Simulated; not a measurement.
The cost of calculations on C5H7BrS

C5H7BrS (SMILES CCCC(Br)=C=S) has 14 atoms, and is taken here as neutral and with spin multiplicity 1. A run at the CCSD(T)/def2-SVP level (155 basis functions) finished in 55 s, on 4 threads of an Arm Neoverse V1.

Neighbour distances: C–Br 1.92 Å, C–S 1.57 Å, C–C 1.33 to 1.54 Å, C–H 1.11 Å. Single points, computed with an electronic-structure code. Hardware for each run: 4 threads of an Arm Neoverse V1.

Method   Basis                       Energy (hartree)  Correlation energy (hartree)  Wall time  Notes
MP2      def2-TZVPP (343 functions)  −3164.66772       −1.28172                      16 s       19 frozen orbitals
CCSD(T)  def2-SVP (155 functions)    −3163.86754       −1.14707                      55 s       19 frozen orbitals

No ratio is drawn from the two times, since the runs differ in settings.

Another geometry was used too. Neighbour distances: C–Br 1.93 Å, C–S 1.56 Å, C–C 1.30 to 1.53 Å, C–H 1.09 Å. Single point, computed with an electronic-structure code. Settings: def2-SVP (155 functions); no search from other starts. r²SCAN-D4 took 2.5 s on 4 threads of an Arm Neoverse V1. Result: energy −3166.31895 hartree.

The CCSD(T)/def2-SVP run was launched with:
    dft run input.yaml --threads 4 --pin off --max-ram 7830MiB --events-out events.jsonl --progress --plain --runs-dir runs

Times are wall-clock times, each measured once on a host shared with other jobs, which makes it rough. The times of the program are those of a development build of December 2026. Unless noted, its times include a search for a lower state from other starts. Results belong to these settings; their convergence is not shown here.
